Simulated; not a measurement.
# Timings for Sr31GeO32: PBEsol and HSE06

The system is a supercell of composition Sr31GeO32 with a charge of −1 per cell. A run at the HSE06 level (64 atoms, 1×1×1 shifted k mesh) needed 60 s, on one NVIDIA GB300 GPU and 8 threads of an Arm Neoverse V2.

Cell: 64 atoms, edges of 10.245 Å, angles of 90°, 16.80 Å³ per atom. Single point with forces, populations and analysis of states, run with an electronic-structure code. Settings: plane waves to 420 eV with PAW; a 1×1×1 shifted k mesh; spin-polarised; symmetry off. HSE06 took 60 s on one NVIDIA GB300 GPU and 8 threads of an Arm Neoverse V2. Result: gap 0.29 eV, largest force 0.279 eV/Å, net moment 1.00 μB.

At one k point in this cell, the results of HSE06 may be off.

Starting cell: 64 atoms, edges of 10.245 Å, angles of 90°, 16.80 Å³ per atom. Its atoms' positions may differ from those above. Relaxation of the atoms, computed with an electronic-structure code. Further output: populations. Settings: plane waves to 420 eV with PAW; a 1×1×1 shifted k mesh; spin-polarised; symmetry off. PBEsol took 22 s on one NVIDIA GB300 GPU and 8 threads of an Arm Neoverse V2. Result: gap 0.08 eV, net moment 0.97 μB.

The HSE06 run was launched with `dft run in.yaml --threads 8 --pin off --max-ram 118750MiB --runs-dir r --events-out ev --progress --plain --backend cuda --devices 0,`.

Each time is the wall time of a single run on a host shared with other jobs, which makes it rough. Other jobs may have used the GPU too. The times of the program are those of a development build of December 2026. With spin, its times can include a search for a lower state. Gaps lie between the cell's highest filled and lowest empty level on the k mesh. Results belong to these settings; their convergence is not shown here.
